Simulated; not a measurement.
# Timings for BSi2H7S: PBE and PBE0

BSi2H7S (SMILES B[SiH2]S[SiH3]) has 11 atoms, and is taken here as neutral and with spin multiplicity 1. A geometry optimisation at the PBE0-D4/def2-TZVP level (184 basis functions) took 55 s, on 4 threads of an AMD EPYC 9R45 (Zen 5). Every run below took under a minute.

Neighbour distances at the start: Si–S 2.16 to 2.18 Å, B–Si 2.01 Å, Si–H 1.50 to 1.51 Å, B–H 1.22 Å. Geometry optimisation, computed with an electronic-structure code. Settings: def2-TZVP (184 functions). PBE0-D4 took 55 s on 4 threads of an AMD EPYC 9R45 (Zen 5). Result: energy −1005.88458 hartree, dipole 0.55 D.

Neighbour distances at the start: Si–S 2.09 to 2.13 Å, B–Si 1.88 Å, Si–H 1.40 to 1.53 Å, B–H 1.20 to 1.24 Å. Geometry optimisation, computed with an electronic-structure code. Settings: def2-SVP (103 functions). PBE-D4 took 3.5 s on 4 threads of an AMD EPYC 9R45 (Zen 5). Result: energy −1005.37600 hartree, dipole 1.24 D.

The PBE0-D4/def2-TZVP run was launched with `dft run in.yaml --threads 4 --pin off --events-out ev --progress --plain --max-ram 10444MiB`.

Each time is the wall time of a single run on a shared host, where other jobs can slow it. The times of the program are those of a development build of December 2026. Unless noted, its times include a search for a lower state from other starts. The results hold for the settings shown, and need not be converged.
